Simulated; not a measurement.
# C4H9InOS2 at 10 levels of theory: results, times and hardware

C4H9InOS2 has 17 atoms, and is taken here as neutral and with spin multiplicity 1. A run at the CCSD(T)/def2-SVP level (177 basis functions) took 1.8 min, on 4 threads of an Arm Neoverse V2, building on an earlier run. Every run below took under five minutes.

Neighbour distances include: In–S 2.62 to 2.65 Å, In–C 2.15 Å, C–S 1.70 to 1.71 Å, C–O 1.32 to 1.42 Å. Single points, computed with an electronic-structure code. Settings: no search from other starts. Hardware for each run: 4 threads of an Arm Neoverse V2.

| Method | Basis | Energy (hartree) | Correlation energy (hartree) | HOMO–LUMO gap (eV) | Dipole (D) | Wall time | Notes |
| --- | --- | --- | --- | --- | --- | --- | --- |
| PBE-D4 | def2-TZVP (333 functions) | −1219.12984 | – | 3.60 | – | 4.9 s | core potential; started from an earlier run |
| r²SCAN-D4 | def2-TZVP (333 functions) | −1219.63595 | – | 3.97 | – | 12 s | core potential; started from an earlier run |
| HF | STO-3G (79 functions) | −6698.03878 | – | 12.39 | – | 0.70 s |  |
| BHLYP-D4 | def2-TZVP (333 functions) | −1219.53234 | – | 7.43 | – | 11 s | core potential; started from an earlier run |
| PBE0-D4 | def2-TZVP (333 functions) | −1219.20724 | – | 5.50 | 1.53 | 16 s | core potential; started from an earlier run; also forces |
| r²SCAN0-D4 | def2-TZVP (333 functions) | −1219.56155 | – | 5.74 | – | 16 s | core potential; started from an earlier run |
| PBE-QIDH | def2-TZVP (333 functions) | −1218.77261 | – | – | – | 17 s | 19 frozen orbitals; core potential; started from an earlier run |
| MP2 | def2-TZVP (333 functions) | −1217.51899 | −1.53526 | – | – | 12 s | 19 frozen orbitals; core potential; started from an earlier run |
| RPA@PBE | def2-TZVP (333 functions) | −1218.30981 | −2.43430 | – | – | 18 s | 19 frozen orbitals; core potential; started from an earlier run |
| CCSD(T) | def2-SVP (177 functions) | −1216.65321 | −1.21626 | – | – | 1.8 min | 19 frozen orbitals; core potential; started from an earlier run |

No ratio to PBE-D4/def2-TZVP is drawn for the higher levels, because of different settings or a start from an earlier run.

The CCSD(T)/def2-SVP run was launched with `dft run in.yaml --threads 4 --pin off --events-out ev --progress --plain --max-ram 4787MiB`.

Each time is the wall time of a single run on a shared host, where other jobs can slow it. The program was a development build of December 2026, and later builds may differ in speed. The results hold for the settings shown, and need not be converged.
